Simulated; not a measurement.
# C8H10O at 2 levels of theory: results, times and hardware

C8H10O (SMILES Cc1ccc(O)cc1C) has 19 atoms, and is taken here as neutral and with spin multiplicity 3, which need not be its ground state. A run at the revPBE0-D3(BJ)/def2-mTZVP level (206 basis functions) needed 3.2 min, on 2 threads of an AMD EPYC 7R13 (Zen 3).

Neighbour distances: C–O 1.36 Å, C–C 1.39 to 1.50 Å, O–H 0.96 Å, C–H 1.08 to 1.09 Å. Single points with forces, run with an electronic-structure code. Settings: restricted open-shell.

| Method | Basis | Energy (hartree) | Dipole (D) | Wall time | Hardware | Notes |
| --- | --- | --- | --- | --- | --- | --- |
| wPBEh | cc-pVTZ (410 functions) | −385.66343 | 1.40 | 9.0 s | 1 × NVIDIA H100 + 2 threads, AMD EPYC 7R13 (Zen 3) | no search from other starts |
| revPBE0-D3(BJ) | def2-mTZVP (206 functions) | −385.93066 | 1.43 | 3.2 min | 2 threads, AMD EPYC 7R13 (Zen 3) |  |

No cost ratio is given, since the runs differ in hardware and settings.

The revPBE0-D3(BJ)/def2-mTZVP run was launched with `dft run in.yaml --threads 2 --pin off --events-out ev --progress --plain --max-ram 22528MiB --backend cpu`.

Times are wall-clock times, each measured once on a shared host, where other jobs can slow it. Other jobs may have used the GPU too. The times of the program are those of a development build of December 2026. Unless noted, its times include a search for a lower state from other starts. Results belong to these settings; their convergence is not shown here.
